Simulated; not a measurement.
# How long does PBE0 take for Si6Te?

Si6Te has 7 atoms, and is taken here as neutral and with spin multiplicity 3, which need not be its ground state. A run at the PBE0-D4/def2-TZVP level (272 basis functions) finished in 42 s, on 4 threads of an Arm Neoverse V1. Every run below took under a minute.

Neighbour distances: Si–Te 2.66 to 2.74 Å, Si–Si 2.29 to 2.71 Å. Single points, computed with an electronic-structure code. Settings: def2-TZVP (272 functions); unrestricted; no search from other starts; core potential. Hardware for each run: 4 threads of an Arm Neoverse V1.
- PBE-D4 (started from an earlier run): 11 s; energy −2004.17076 hartree
- PBE0-D4: 42 s; energy −2004.31427 hartree
- r²SCANh-D4 (started from an earlier run): 48 s; energy −2004.93159 hartree

No ratio to PBE-D4 is drawn for PBE0-D4 or r²SCANh-D4, because of different settings or a start from an earlier run.

The PBE0-D4 run was launched with `dft run in.yaml --threads 4 --pin off --events-out ev --progress --plain --max-ram 4787MiB`.

Each time is the wall time of a single run on a host shared with other jobs, which makes it rough. The times of the program are those of a development build of December 2026. The results hold for the settings shown, and need not be converged.
